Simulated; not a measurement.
# What PBE and CCSD(T) cost for NaAlH2O2

NaAlH2O2 has 6 atoms, and is taken here as neutral and with spin multiplicity 1. A run at the CCSD(T)/def2-TZVPP level (164 basis functions) finished in 39 s, on 2 threads of an Arm Neoverse V1. Every run below took under a minute.

Neighbour distances: Al–O 1.65 Å, Na–O 2.02 to 2.31 Å, O–H 0.96 Å. Single points, computed with an electronic-structure code. Settings: def2-TZVPP (164 functions). Each one ran with 2 threads of an Arm Neoverse V1.
- PBE-D4: 1.7 s; energy −556.12759 hartree
- r²SCAN-D4: 3.3 s; energy −556.40112 hartree
- B3LYP-D4: 2.4 s; energy −556.58136 hartree
- PBE0-D4: 2.1 s; energy −556.15605 hartree, HOMO–LUMO gap 2.98 eV
- ωB97M-V: 8.5 s; energy −556.46279 hartree
- CCSD(T) (8 frozen orbitals): 39 s; energy −555.59708 hartree, correlation energy −0.77876 hartree

At the same numerical settings on the same kind of machine, r²SCAN-D4 took about 1.9 times as long as PBE-D4, ωB97M-V about 5.0 times and CCSD(T) about 23 times.

The CCSD(T) run was launched with `dft run in.yaml --threads 2 --pin off --events-out ev --progress --plain --max-ram 4352MiB`.

Each time is the wall time of a single run on a shared host, where other jobs can slow it. The program was a development build of December 2026, and later builds may differ in speed. Unless noted, its times include a search for a lower state from other starts. The results hold for the settings shown, and need not be converged.
